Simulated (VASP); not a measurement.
# How long does r²SCAN take for MgInF5?

The system is a periodic cell of composition MgInF5. A run at the r²SCAN level (7 atoms, 6×4×4 shifted k mesh) took 7.3 min in VASP, with 1 MPI rank on an AMD EPYC 9R45 (Zen 5).

Cell: 7 atoms, space group P1, edges of 3.880, 5.378 and 5.472 Å, angles of 91.7°, 111° and 65.8°, 13.75 Å³ per atom. Single points with forces and stress, computed with VASP 6.6.1. Settings: plane waves to 520 eV with PAW (F, In_d, Mg); no spin polarisation. Each one ran with 1 MPI rank on an AMD EPYC 9R45 (Zen 5).
- RPBE (8×5×5 shifted mesh; also fields on a grid): 3.4 min; gap 5.35 eV, pressure 31.8 GPa, largest force 9.539 eV/Å
- r²SCAN (6×4×4 shifted mesh): 7.3 min; gap 5.93 eV, pressure 24.8 GPa, largest force 9.374 eV/Å

No ratio is drawn from the two times, since the runs differ in settings. The forces show that the atoms are well away from equilibrium. The time of r²SCAN includes a first step with PBE, which took 71 s.

Each step of the r²SCAN run was launched with `mpirun -np 1 vasp_std > vasp.out`.

Each time is the wall time of a single run on a host shared with other jobs, which makes it rough. Gaps are read on the k mesh, which can miss the band edges. Results belong to these settings; their convergence is not shown here.
